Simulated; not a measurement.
# Timings for GaBH2OF: r²SCAN, CCSD(T) and more

GaBH2OF (SMILES F[B+][O][GaH2]) has 6 atoms, and is taken here with a charge of +1 and with spin multiplicity 1. A run at the CCSD(T)/def2-TZVP level (153 basis functions) needed 58 s, on 1 thread of an Intel Xeon Platinum 8259CL (Cascade Lake). Every run below took under a minute.

Neighbour distances: Ga–O 2.01 Å, B–F 1.25 Å, B–O 1.23 Å, Ga–H 1.54 Å. Single points, computed with an electronic-structure code. Hardware for each run: 1 thread of an Intel Xeon Platinum 8259CL (Cascade Lake).

| Method | Basis | Energy (hartree) | Correlation energy (hartree) | HOMO–LUMO gap (eV) | Wall time | Notes |
| --- | --- | --- | --- | --- | --- | --- |
| PBE0 | def2-TZVPD (189 functions) | −2125.41787 | – | 7.78 | 9.3 s | also forces |
| CCSD(T) | def2-TZVP (153 functions) | −2124.14902 | −0.79638 | – | 58 s | 12 frozen orbitals |

No ratio is drawn from the two times, since the runs differ in settings.

Another geometry was used too. Neighbour distances: Ga–O 2.07 Å, B–F 1.24 Å, B–O 1.21 Å, Ga–H 1.55 Å. Single point, run with an electronic-structure code. Settings: def2-SVP (84 functions); no search from other starts. r²SCAN-D4 took 3.3 s on 1 thread of an Intel Xeon Platinum 8259CL (Cascade Lake). Result: energy −2125.29052 hartree, HOMO–LUMO gap 6.25 eV.

The CCSD(T)/def2-TZVP run was launched with `dft run input.yaml --threads 1 --pin off --max-ram 2610MiB --events-out events.jsonl --progress --plain --runs-dir runs`.

Each time is the wall time of a single run on a shared host, where other jobs can slow it. The times of the program are those of a development build of December 2026. Unless noted, its times include a search for a lower state from other starts. Results belong to these settings; their convergence is not shown here.
